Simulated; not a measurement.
# Ga2BHO at 2 levels of theory: results, times and hardware

Ga2BHO has 5 atoms, and is taken here as neutral and with spin multiplicity 1. A run at the CCSD(T)/def2-TZVP level (164 basis functions) finished in 37 s, on 2 threads of an Intel Xeon Platinum 8488C (Sapphire Rapids).

Neighbour distances: Ga–O 1.96 Å, Ga–B 2.25 to 2.44 Å, B–O 1.33 Å, B–H 1.29 Å. Single points, computed with an electronic-structure code. Each run used 2 threads of an Intel Xeon Platinum 8488C (Sapphire Rapids).
- PBE0 (def2-TZVPD, 194 functions; also forces): 5.7 s; energy −3949.83077 hartree, HOMO–LUMO gap 2.97 eV, dipole 1.26 D
- CCSD(T) (def2-TZVP, 164 functions; 20 frozen orbitals): 37 s; energy −3947.47133 hartree, correlation energy −0.77309 hartree

No ratio is drawn from the two times, since the runs differ in settings.

The CCSD(T)/def2-TZVP run was launched with `dft run input.yaml --threads 2 --pin off --max-ram 4350MiB --events-out events.jsonl --progress --plain --runs-dir runs`.

Each time is the wall time of a single run on a host shared with other jobs, which makes it rough. The times of the program are those of a development build of December 2026. Unless noted, its times include a search for a lower state from other starts. The results hold for the settings shown, and need not be converged.
